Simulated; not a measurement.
How long does CCSD(T) take for CH6OSSi2?

CH6OSSi2 (SMILES O[SiH]1CS[SiH2]1) has 11 atoms, and is taken here as neutral and with spin multiplicity 1. A run at the CCSD(T)/def2-TZVPP level (272 basis functions) needed 2.3 min, on 4 threads of an Arm Neoverse V2. Every run below took under five minutes.

Neighbour distances include: Si–S 2.16 Å, Si–Si 2.33 Å, Si–O 1.65 Å, C–S 1.84 Å. Single points, run with an electronic-structure code. Each one ran with 4 threads of an Arm Neoverse V2.

Method     Basis                       Energy (hartree)  Correlation energy (hartree)  HOMO–LUMO gap (eV)  Dipole (D)  Wall time  Notes
PBE-D4     def2-TZVPP (272 functions)  −1093.66570       –                             4.41                0.38        2.6 s      also forces
r²SCAN-D4  def2-TZVPP (272 functions)  −1094.12417       –                             4.92                0.40        4.9 s      also forces
PBE0-D4    def2-TZVPP (272 functions)  −1093.76135       –                             6.41                –           3.1 s
ωB97M-V    def2-TZVPP (272 functions)  −1094.15130       –                             10.28               0.37        13 s       also forces
ωB97X-V    def2-TZVPP (272 functions)  −1094.07388       –                             10.73               –           8.5 s
B2PLYP     def2-TZVPP (272 functions)  −1093.80420       –                             –                   –           5.5 s      17 frozen orbitals
MP2        def2-QZVPP (504 functions)  −1092.68771       −0.88862                      –                   –           20 s       17 frozen orbitals
CCSD(T)    def2-TZVPP (272 functions)  −1092.67806       −0.91355                      –                   –           2.3 min    17 frozen orbitals

With matching settings and hardware, r²SCAN-D4/def2-TZVPP took about 1.9 times as long as PBE-D4/def2-TZVPP, and ωB97M-V/def2-TZVPP about 4.9 times. No ratio to PBE-D4/def2-TZVPP is drawn for the other higher levels, since the runs differ in settings.

The CCSD(T)/def2-TZVPP run was launched with:
    dft run in.yaml --threads 4 --pin off --events-out ev --progress --plain --max-ram 10444MiB

Each time is the wall time of a single run on a host shared with other jobs, which makes it rough. The program was a development build of December 2026, and later builds may differ in speed. Unless noted, its times include a search for a lower state from other starts. Results belong to these settings; their convergence is not shown here.
